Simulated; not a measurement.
How long does r²SCAN take for C2H5O3?

C2H5O3 (SMILES [O]C(O)CO) has 10 atoms, and is taken here as neutral and with spin multiplicity 2. A run at the r²SCAN-D4/def2-SVP level (95 basis functions) took 2.6 s, on 2 threads of an Arm Neoverse V2. Every run below took under ten seconds.

Neighbour distances: C–O 1.27 to 1.39 Å, C–C 1.67 Å, O–H 0.97 Å, C–H 1.09 to 1.12 Å. Single points, computed with an electronic-structure code. Settings: unrestricted. Each run used 2 threads of an Arm Neoverse V2.

Method     Basis                    Energy (hartree)  Wall time  Notes
r²SCAN-D4  def2-SVP (95 functions)  −304.43012        2.6 s      no search from other starts
HF         STO-3G (30 functions)    −299.16345        0.26 s

No ratio is drawn from the two times, since the runs differ in settings.

The r²SCAN-D4/def2-SVP run was launched with:
    dft run input.yaml --threads 2 --pin off --max-ram 4350MiB --events-out events.jsonl --progress --plain --runs-dir runs

Each time is the wall time of a single run on a host shared with other jobs, which makes it rough. The program was a development build of December 2026, and later builds may differ in speed. Unless noted, its times include a search for a lower state from other starts. The results hold for the settings shown, and need not be converged.
